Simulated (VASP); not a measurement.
# What PBE and r²SCAN cost for LuB12

The system is a crystal of composition LuB12. A run at the r²SCAN level (13 atoms, 8×8×8 k mesh) finished in 12 min in VASP, with 1 MPI rank on an Intel Xeon Platinum 8259CL (Cascade Lake).

Cell: 13 atoms, space group Fm-3m, edges of 5.263 Å, angles of 60°, 7.93 Å³ per atom. Single points with forces and stress, computed with VASP 6.6.1. Settings: no spin polarisation.

| Method | Basis | k mesh | Gap (eV) | Pressure (GPa) | Largest force (eV/Å) | Wall time | Hardware | Notes |
| --- | --- | --- | --- | --- | --- | --- | --- | --- |
| PBE | PAW (B, Lu), 600 eV | 4×4×4 | none | 1.3 | 0.078 | 71 s | 1 MPI rank, Intel Xeon Platinum 8375C (Ice Lake) | also fields on a grid |
| r²SCAN | PAW (B, Lu), 660 eV | 8×8×8 | none | 0.4 | 0.026 | 12 min | 1 MPI rank, Intel Xeon Platinum 8259CL (Cascade Lake) |  |

No ratio is drawn from the two times, since the runs differ in hardware and settings. The time of r²SCAN includes a first step with PBE, which took 3.6 min.

Each step of the r²SCAN run was launched with `mpirun -np 1 vasp_std > vasp.out`.

Times are wall-clock times, each measured once on a shared host, where other jobs can slow it. Results belong to these settings; their convergence is not shown here.
